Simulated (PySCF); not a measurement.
# C6H9NS at 2 levels of theory: results, times and hardware

C6H9NS (SMILES N#CC1CCCCS1) has 17 atoms, and is taken here as neutral and with spin multiplicity 1. A run at the B3LYP/def2-TZVP level (308 basis functions) finished in 88 s in PySCF, on 1 thread of an Intel Xeon at 2.5 GHz.

Neighbour distances: C–S 1.83 to 1.84 Å, C–N 1.16 Å, C–C 1.46 to 1.53 Å, C–H 1.10 Å. NMR calculation, run with PySCF 2.14.0 (with in-house routines). Settings: pcSseg-1 (188 functions); density fitting. PBE0 took 20 s on 1 thread of an Arm Neoverse V2. Result: mean C shielding 142.8 ppm, mean H shielding 29.14 ppm, HOMO–LUMO gap 6.90 eV.

Another geometry was used too. Neighbour distances: C–S 1.82 to 1.83 Å, C–N 1.16 Å, C–C 1.46 to 1.53 Å, C–H 1.10 Å. Single point, run with PySCF 2.14.0 (with in-house routines). Settings: def2-TZVP (308 functions); density fitting; continuum solvent, chloroform. B3LYP took 88 s on 1 thread of an Intel Xeon at 2.5 GHz. Result: energy −687.13531 hartree, HOMO–LUMO gap 6.32 eV, dipole 4.69 D.

Each time is the wall time of a single run on a host shared with other jobs, which makes it rough. The results hold for the settings shown, and need not be converged.
